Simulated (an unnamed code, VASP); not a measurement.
# How long does r²SCAN take for Nb2GeSb4?

The system is a crystal of composition Nb2GeSb4. A relaxation of cell and atoms at the r²SCAN+rVV10 level (7 atoms, 6×6×6 k mesh) finished in 2.6 min in the unnamed code, on 4 threads of an Arm Neoverse V1.

Starting cell: 7 atoms, space group I-42m, edges of 7.244 Å, angles of 137.8°, 137.8° and 61.2°, 24.21 Å³ per atom. Relaxation of cell and atoms, computed with the unnamed code. Further output: fields on a grid. Settings: plane waves to 500 eV with PAW; a 6×6×6 k mesh; no spin polarisation. r²SCAN+rVV10 took 2.6 min on 4 threads of an Arm Neoverse V1. Result: relaxed volume 25.21 Å³/atom, no gap.

The cell is the same as at the start above. Single point with forces, stress and fields on a grid, computed with VASP 6.6.1. Settings: plane waves to 520 eV with PAW (Ge_d, Nb_sv, Sb); a 6×6×6 k mesh; no spin polarisation; PBEsol. Result: no gap, pressure 0.0 GPa, largest force 0.011 eV/Å.

The r²SCAN+rVV10 run was launched with `dft run input.yaml --threads 4 --pin off --max-ram 4608MiB --backend cpu --events-out ev --progress --plain --runs-dir out`.

Times are wall-clock times, each measured once on a host shared with other jobs, which makes it rough. The unnamed code was a development build of December 2026, and later builds may differ in speed. Results belong to these settings; their convergence is not shown here.
